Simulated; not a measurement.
The cost of calculations on MgAlBH3OF

MgAlBH3OF (SMILES B[O][AlH][Mg][F]) has 8 atoms, and is taken here as neutral and with spin multiplicity 1. A run at the CCSD(T)/def2-SVP level (93 basis functions) needed 10 s, on 1 thread of an Arm Neoverse V2. Every run below took under a minute.

Neighbour distances include: Mg–Al 2.69 Å, Al–O 1.72 Å, Mg–F 1.77 Å, B–O 1.33 Å. Single points, run with an electronic-structure code. Each one ran with 1 thread of an Arm Neoverse V2.

Method   Basis                       Energy (hartree)  Correlation energy (hartree)  HOMO–LUMO gap (eV)  Dipole (D)  Wall time  Notes
PBE0     def2-TZVPD (222 functions)  −644.03063        –                             4.90                1.59        12 s       also forces
MP2      def2-TZVPP (209 functions)  −643.36842        −0.85694                      –                   –           5.7 s      9 frozen orbitals
CCSD(T)  def2-SVP (93 functions)     −642.70123        −0.59259                      –                   –           10 s       9 frozen orbitals

No ratio to PBE0/def2-TZVPD is drawn for MP2/def2-TZVPP or CCSD(T)/def2-SVP, since the runs differ in settings.

Another geometry was used too. Neighbour distances include: Mg–Al 2.51 Å, Al–O 1.67 Å, Mg–F 1.70 Å, B–O 1.34 Å. Single point, run with an electronic-structure code. Settings: def2-SVP (93 functions); no search from other starts. r²SCAN-D4 took 3.0 s on 1 thread of an Arm Neoverse V2. Result: energy −643.89873 hartree.

The CCSD(T)/def2-SVP run was launched with:
    dft run input.yaml --threads 1 --pin off --max-ram 2610MiB --events-out events.jsonl --progress --plain --runs-dir runs

Times are wall-clock times, each measured once on a host shared with other jobs, which makes it rough. The times of the program are those of a development build of December 2026. Unless noted, its times include a search for a lower state from other starts. The results hold for the settings shown, and need not be converged.
